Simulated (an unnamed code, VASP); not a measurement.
Sn3C: results and run times by method

The system is a crystal of composition Sn3C. A run at the r²SCAN level (4 atoms, 8×8×8 k mesh) needed 2.8 min in VASP, with 1 MPI rank on an Intel Xeon.

Starting cell: 4 atoms, space group Pm-3m, edges of 4.748 Å, angles of 90°, 26.76 Å³ per atom. Relaxation of cell and atoms, run with the unnamed code. Settings: plane waves to 420 eV with PAW; a 10×10×10 k mesh; no spin polarisation; PBE. Result: relaxed volume 28.21 Å³/atom, no gap.

Another cell: 4 atoms, space group Pm-3m, edges of 4.345 Å, angles of 90°, 20.50 Å³ per atom. Single point, computed with VASP 6.6.1. Settings: plane waves to 660 eV with PAW (C, Sn_d); an 8×8×8 k mesh; no spin polarisation. r²SCAN took 2.8 min with 1 MPI rank on an Intel Xeon. Result: no gap, pressure 4.8 GPa.

The time of r²SCAN includes a first step with PBE, which took 47 s.

Each step of the r²SCAN run was launched with:
    mpirun -np 1 vasp_std > vasp.out

Times are wall-clock times, each measured once on a shared host, where other jobs can slow it. The results hold for the settings shown, and need not be converged.
